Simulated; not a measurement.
# Timings for CHGaSi2: r²SCAN, CCSD(T) and more

CHGaSi2 (SMILES [CH]1[Si][Ga][Si]1) has 5 atoms, and is taken here as neutral and with spin multiplicity 3, which need not be its ground state. A run at the CCSD(T)/def2-TZVP level (159 basis functions) finished in 49 s, on 2 threads of an Intel Xeon 6975P-C (Granite Rapids). Every run below took under a minute.

Neighbour distances: Ga–Si 2.57 to 2.58 Å, Si–C 1.83 Å, C–H 1.08 Å. Single points, run with an electronic-structure code. Settings: unrestricted. Hardware for each run: 2 threads of an Intel Xeon 6975P-C (Granite Rapids).

| Method | Basis | Energy (hartree) | Wall time | Notes |
| --- | --- | --- | --- | --- |
| r²SCAN-D4 | def2-SVP (87 functions) | −2541.91081 | 1.9 s | no search from other starts |
| HF | STO-3G (42 functions) | −2510.07820 | 3.9 s |  |

No ratio is drawn from the two times, since the runs differ in settings. ⟨S²⟩ of the unrestricted determinant reaches 2.85, against 2.00 for a pure spin state.

Another geometry was used too. Neighbour distances: Ga–Si 2.61 Å, Si–C 1.81 Å, C–H 1.09 Å. Single point, computed with an electronic-structure code. Settings: def2-TZVP (159 functions); unrestricted. CCSD(T) (20 frozen orbitals) took 49 s on 2 threads of an Intel Xeon 6975P-C (Granite Rapids). Result: energy −2540.09840 hartree, correlation energy −0.60256 hartree.

⟨S²⟩ of the unrestricted determinant reaches 2.23, against 2.00 for a pure spin state.

The CCSD(T)/def2-TZVP run was launched with `dft run input.yaml --threads 2 --pin off --max-ram 4350MiB --events-out events.jsonl --progress --plain --runs-dir runs`.

Each time is the wall time of a single run on a host shared with other jobs, which makes it rough. The times of the program are those of a development build of December 2026. Unless noted, its times include a search for a lower state from other starts. The results hold for the settings shown, and need not be converged.
